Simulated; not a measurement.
# SiNH3Cl: results and run times by method

SiNH3Cl (SMILES [NH3+][Si]Cl) has 6 atoms, and is taken here with a charge of +1 and with spin multiplicity 1. A run at the CCSD(T)/def2-TZVPP level (157 basis functions) took 6.6 s, on 2 threads of an Intel Xeon 6975P-C (Granite Rapids).

Neighbour distances: Si–Cl 2.02 Å, Si–N 2.01 Å, N–H 1.02 Å. Single points, computed with an electronic-structure code. Each run used 2 threads of an Intel Xeon 6975P-C (Granite Rapids).

| Method | Basis | Energy (hartree) | Correlation energy (hartree) | HOMO–LUMO gap (eV) | Wall time | Notes |
| --- | --- | --- | --- | --- | --- | --- |
| PBE0 | def2-TZVPD (153 functions) | −805.73419 | – | 5.16 | 1.4 s | also forces |
| CCSD(T) | def2-TZVPP (157 functions) | −805.03399 | −0.55831 | – | 6.6 s | 11 frozen orbitals |

No ratio is drawn from the two times, since the runs differ in settings.

Another geometry was used too. Neighbour distances: Si–Cl 1.98 Å, Si–N 2.04 Å, N–H 1.02 Å. Single point, computed with an electronic-structure code. Settings: def2-SVP (65 functions); no search from other starts. r²SCAN-D4 took 0.42 s on 2 threads of an Intel Xeon 6975P-C (Granite Rapids). Result: energy −805.65280 hartree, HOMO–LUMO gap 3.48 eV.

The CCSD(T)/def2-TZVPP run was launched with `dft run input.yaml --threads 2 --pin off --max-ram 4350MiB --events-out events.jsonl --progress --plain --runs-dir runs`.

Times are wall-clock times, each measured once on a host shared with other jobs, which makes it rough. The times of the program are those of a development build of December 2026. Unless noted, its times include a search for a lower state from other starts. The results hold for the settings shown, and need not be converged.
